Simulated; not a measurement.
# LiY4Ag4O12: results and run times by method

The system is a periodic cell of composition LiY4Ag4O12. A run at the r²SCAN level (21 atoms, 6×5×5 k mesh) needed 12 min, on 2 threads of an Arm Neoverse N1.

Cell: 21 atoms, space group Pm, edges of 6.177, 6.965 and 7.209 Å, angles of 90°, 107.3° and 90°, 14.10 Å³ per atom. Single points with forces, stress, populations and field gradients, computed with an electronic-structure code. Settings: no spin polarisation. Each run used 2 threads of an Arm Neoverse N1.
- PBE (plane waves to 420 eV with PAW; 5×5×5 mesh): 4.4 min; no gap, pressure −2.0 GPa, largest force 0.199 eV/Å
- r²SCAN (plane waves to 500 eV with PAW; 6×5×5 mesh; also fields on a grid): 12 min; no gap, pressure −5.4 GPa, largest force 0.432 eV/Å

No ratio is drawn from the two times, since the runs differ in settings.

The r²SCAN run was launched with `dft run input.yaml --threads 2 --pin off --max-ram 5120MiB --backend cpu --events-out ev --progress --plain --runs-dir out`.

Times are wall-clock times, each measured once on a shared host, where other jobs can slow it. The times of the program are those of a development build of December 2026. Results belong to these settings; their convergence is not shown here.
